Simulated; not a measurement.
# What PBE and r²SCAN cost for AgGa3

The system is a crystal of composition AgGa3. A run at the r²SCAN level (4 atoms, 4×4×4 k mesh) finished in 16 s, on 1 thread of an Arm Neoverse N1. Every run below took under five minutes.

Cell: 4 atoms, space group Fm-3m, edges of 4.744 Å, angles of 60°, 18.87 Å³ per atom. Single points with forces and stress, run with an electronic-structure code. Settings: plane waves to 420 eV with PAW; no spin polarisation.

| Method | k mesh | Gap (eV) | Pressure (GPa) | Wall time | Hardware | Notes |
| --- | --- | --- | --- | --- | --- | --- |
| PBE | 6×6×6 | none | 0.2 | 2.7 s | 1 thread, Arm Neoverse V1 |  |
| PBEsol | 10×10×10 | none | −4.5 | 64 s | 1 thread, Intel Xeon Platinum 8375C (Ice Lake) | also analysis of states |

No ratio is drawn from the two times, since the runs differ in hardware and settings.

Cell: 4 atoms, space group Fm-3m, edges of 4.744 Å, angles of 60°, 18.87 Å³ per atom. Single point with forces and stress, computed with an electronic-structure code. Settings: plane waves to 500 eV with PAW; a 4×4×4 k mesh; no spin polarisation. r²SCAN took 16 s on 1 thread of an Arm Neoverse N1. Result: no gap, pressure −3.2 GPa.

The r²SCAN run was launched with `dft run input.yaml --threads 1 --pin off --max-ram 1331MiB --backend cpu --events-out ev --progress --plain --runs-dir out`.

Each time is the wall time of a single run on a host shared with other jobs, which makes it rough. The program was a development build of December 2026, and later builds may differ in speed. Results belong to these settings; their convergence is not shown here.
